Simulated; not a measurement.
# CH4SSi: results and run times by method

CH4SSi has 7 atoms, and is taken here as neutral and with spin multiplicity 1. A run at the CCSD(T)/def2-TZVPP level (171 basis functions) took 25 s, on 2 threads of an Arm Neoverse V1. Every run below took under a minute.

Neighbour distances: Si–S 2.23 Å, C–S 1.59 Å, S–H 1.41 Å, Si–H 1.48 Å. Single points, computed with an electronic-structure code. Settings: def2-TZVPP (171 functions). Hardware for each run: 2 threads of an Arm Neoverse V1.
- PBE-D4: 1.6 s; energy −727.65304 hartree
- r²SCAN-D4: 3.5 s; energy −727.94299 hartree
- B3LYP-D4: 2.3 s; energy −728.07282 hartree
- PBE0-D4: 2.3 s; energy −727.70876 hartree, HOMO–LUMO gap 3.64 eV
- ωB97M-V: 7.5 s; energy −727.94567 hartree
- CCSD(T) (11 frozen orbitals): 25 s; energy −727.00808 hartree, correlation energy −0.52924 hartree

At the same numerical settings on the same kind of machine, r²SCAN-D4 took about 2.2 times as long as PBE-D4, ωB97M-V about 4.8 times and CCSD(T) about 16 times.

The CCSD(T) run was launched with `dft run in.yaml --threads 2 --pin off --events-out ev --progress --plain --max-ram 4352MiB`.

Each time is the wall time of a single run on a shared host, where other jobs can slow it. The times of the program are those of a development build of December 2026. Unless noted, its times include a search for a lower state from other starts. The results hold for the settings shown, and need not be converged.
